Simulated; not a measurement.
What PBE and RPA@PBE cost for Mg5Si3

Mg5Si3 has 8 atoms, and is taken here with a charge of −1 and with spin multiplicity 2. A run at the RPA@PBE/def2-TZVPD level (304 basis functions) finished in 37 s, on 4 threads of an Arm Neoverse V1, building on an earlier run.

Neighbour distances: Si–Si 2.31 to 2.38 Å, Mg–Si 2.62 to 2.81 Å, Mg–Mg 2.87 to 3.09 Å. Single points, run with an electronic-structure code. Settings: unrestricted; no search from other starts. Hardware for each run: 4 threads of an Arm Neoverse V1.

Method      Basis                       Energy (hartree)  Correlation energy (hartree)  Wall time  Notes
LDA         def2-TZVPD (304 functions)  −1860.86528       –                             9.0 s      started from an earlier run
PBE-D4      def2-TZVPD (304 functions)  −1867.97047       –                             19 s       started from an earlier run; also forces
r²SCAN-D4   def2-TZVPD (304 functions)  −1868.78079       –                             52 s       started from an earlier run
HF          STO-3G (72 functions)       −1841.60519       –                             1.5 s
PBE0-D4     def2-TZVPD (304 functions)  −1868.11828       –                             32 s       started from an earlier run
r²SCAN0-D4  def2-TZVPD (304 functions)  −1868.73176       –                             78 s       started from an earlier run
MP2         def2-TZVPD (304 functions)  −1866.20161       −1.37024                      39 s       20 frozen orbitals; started from an earlier run
RPA@PBE     def2-TZVPD (304 functions)  −1866.93263       −2.18433                      37 s       20 frozen orbitals; started from an earlier run

No ratio to PBE-D4/def2-TZVPD is drawn for the higher levels, since the runs differ in settings. The highest filled level lies above zero in at least one run, where the extra charge is then held only by the finite basis. ⟨S²⟩ of the unrestricted determinant reaches 2.42, against 0.75 for a pure spin state.

The RPA@PBE/def2-TZVPD run was launched with:
    dft run in.yaml --threads 4 --pin off --events-out ev --progress --plain --max-ram 4787MiB

Each time is the wall time of a single run on a host shared with other jobs, which makes it rough. The program was a development build of December 2026, and later builds may differ in speed. Results belong to these settings; their convergence is not shown here.
